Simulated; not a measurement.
# What PBE and PBE0 cost for FeSO3

FeSO3 has 5 atoms, and is taken here as neutral and with spin multiplicity 3, which need not be its ground state. A run at the PBE0-D4/def2-TZVP level (175 basis functions) took 20 s, on 4 threads of an Arm Neoverse V1. Every run below took under a minute.

Neighbour distances: Fe–S 2.01 Å, Fe–O 1.57 Å. Single points, computed with an electronic-structure code. Settings: def2-TZVP (175 functions); unrestricted; no search from other starts. Hardware for each run: 4 threads of an Arm Neoverse V1.
- PBE-D4 (started from an earlier run): 9.0 s; energy −1887.01746 hartree
- r²SCAN-D4 (started from an earlier run): 47 s; energy −1887.45033 hartree
- PBE0-D4: 20 s; energy −1886.89785 hartree

No ratio to PBE-D4 is drawn for r²SCAN-D4 or PBE0-D4, because of different settings or a start from an earlier run. ⟨S²⟩ of the unrestricted determinant reaches 2.50, against 2.00 for a pure spin state.

The PBE0-D4 run was launched with `dft run in.yaml --threads 4 --pin off --events-out ev --progress --plain --max-ram 3916MiB`.

Each time is the wall time of a single run on a shared host, where other jobs can slow it. The times of the program are those of a development build of December 2026. Results belong to these settings; their convergence is not shown here.
